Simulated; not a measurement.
# What HF and r²SCAN cost for C2HGeSn

C2HGeSn (SMILES [Ge]#[C][C]#[SnH]) has 5 atoms, and is taken here as neutral and with spin multiplicity 2. A run at the r²SCAN-D4/def2-SVP level (91 basis functions) needed 1.7 s, on 2 threads of an Intel Xeon 6975P-C (Granite Rapids). Every run below took under ten seconds.

Neighbour distances: Sn–C 2.13 Å, Ge–C 1.86 Å, C–C 1.24 Å, Sn–H 1.82 Å. Single points, computed with an electronic-structure code. Settings: unrestricted. Each one ran with 2 threads of an Intel Xeon 6975P-C (Granite Rapids).

| Method | Basis | Energy (hartree) | Wall time | Notes |
| --- | --- | --- | --- | --- |
| r²SCAN-D4 | def2-SVP (91 functions) | −2367.69938 | 1.7 s | no search from other starts; core potential |
| HF | STO-3G (56 functions) | −8090.28082 | 6.6 s |  |

No cost ratio is given, since the runs differ in settings. ⟨S²⟩ of the unrestricted determinant reaches 1.30, against 0.75 for a pure spin state.

The r²SCAN-D4/def2-SVP run was launched with `dft run input.yaml --threads 2 --pin off --max-ram 4350MiB --events-out events.jsonl --progress --plain --runs-dir runs`.

Times are wall-clock times, each measured once on a shared host, where other jobs can slow it. The program was a development build of December 2026, and later builds may differ in speed. Unless noted, its times include a search for a lower state from other starts. The results hold for the settings shown, and need not be converged.
